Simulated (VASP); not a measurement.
# What RPBE and r²SCAN cost for YbNbS2

The system is a crystal of composition YbNbS2. A run at the r²SCAN level (4 atoms, 6×6×6 k mesh) took 12 min in VASP, with 1 MPI rank on an Intel Xeon 6975P-C (Granite Rapids).

Cell: 4 atoms, space group R-3m, edges of 3.503, 3.503 and 7.217 Å, angles of 76°, 90° and 60°, 18.41 Å³ per atom. Single points with forces and stress, run with VASP 6.6.1. Settings: plane waves to 520 eV with PAW (Nb_sv, S, Yb); a 6×6×6 k mesh; no spin polarisation. Each run used 1 MPI rank on an Intel Xeon 6975P-C (Granite Rapids).
- RPBE: 3.9 min; no gap, pressure 17.2 GPa, largest force 4.305 eV/Å
- r²SCAN: 12 min; no gap, pressure 12.5 GPa, largest force 4.510 eV/Å

No ratio is drawn from the two times, because of possibly different loads on the hosts. The forces show that the atoms are well away from equilibrium. The time of r²SCAN includes a first step with PBE, which took 2.8 min.

Each step of the r²SCAN run was launched with `mpirun -np 1 vasp_std > vasp.out`.

Each time is the wall time of a single run on a host shared with other jobs, which makes it rough. Results belong to these settings; their convergence is not shown here.
